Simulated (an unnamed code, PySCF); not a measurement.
# Timings for C3H4F2O: PBE, CCSD(T) and more

C3H4F2O (SMILES FC(F)C1CO1) has 10 atoms, and is taken here as neutral and with spin multiplicity 1. A run at the CCSD(T)/def2-TZVPP level (242 basis functions) needed 3.4 min in the unnamed code, on 4 threads of an Arm Neoverse V1.

Neighbour distances: C–F 1.35 to 1.36 Å, C–O 1.41 to 1.42 Å, C–C 1.46 to 1.50 Å, C–H 1.08 to 1.10 Å. Single points, run with the unnamed code. Hardware for each run: 4 threads of an Arm Neoverse V1.

| Method | Basis | Energy (hartree) | Correlation energy (hartree) | HOMO–LUMO gap (eV) | Dipole (D) | Wall time | Notes |
| --- | --- | --- | --- | --- | --- | --- | --- |
| PBE-D4 | def2-TZVPP (242 functions) | −391.34529 | – | 7.16 | 1.27 | 2.2 s | also forces |
| r²SCAN-D4 | def2-TZVPP (242 functions) | −391.56957 | – | 7.97 | 1.33 | 4.4 s | also forces |
| B3LYP-D4 | def2-TZVPP (242 functions) | −391.76439 | – | 9.28 | 1.38 | 3.9 s | also forces |
| PBE0-D4 | def2-TZVPP (242 functions) | −391.35272 | – | 9.90 | – | 2.6 s |  |
| ωB97X-V | def2-TZVPP (242 functions) | −391.63268 | – | 14.41 | – | 7.0 s |  |
| B2PLYP | def2-TZVPP (242 functions) | −391.49482 | – | – | – | 4.8 s | 6 frozen orbitals |
| MP2 | def2-QZVPP (462 functions) | −391.12286 | −1.31777 | – | – | 21 s | 6 frozen orbitals |
| CCSD(T) | def2-TZVPP (242 functions) | −391.07338 | −1.28546 | – | – | 3.4 min | 6 frozen orbitals |

On like hardware and at like settings, r²SCAN-D4/def2-TZVPP took about 2.0 times as long as PBE-D4/def2-TZVPP, and B3LYP-D4/def2-TZVPP about 1.7 times. No ratio to PBE-D4/def2-TZVPP is drawn for the other higher levels, since the runs differ in settings.

Another geometry was used too. Neighbour distances: C–F 1.35 Å, C–O 1.40 to 1.41 Å, C–C 1.46 to 1.50 Å, C–H 1.10 Å. NMR calculations, computed with PySCF 2.14.0 (with in-house routines). Settings: pcSseg-2 (272 functions); density fitting. Each one ran with 1 thread of an Arm Neoverse N1.

| Method | Mean C shielding (ppm) | Mean H shielding (ppm) | HOMO–LUMO gap (eV) |
| --- | --- | --- | --- |
| PBE | 102.8 | 27.86 | 6.83 |
| B3LYP | 104.5 | 28.11 | 8.68 |

The CCSD(T)/def2-TZVPP run was launched with `dft run in.yaml --threads 4 --pin off --events-out ev --progress --plain --max-ram 10444MiB`.

Times are wall-clock times, each measured once on a shared host, where other jobs can slow it. The unnamed code was a development build of December 2026, and later builds may differ in speed. Unless noted, its times include a search for a lower state from other starts. The results hold for the settings shown, and need not be converged.
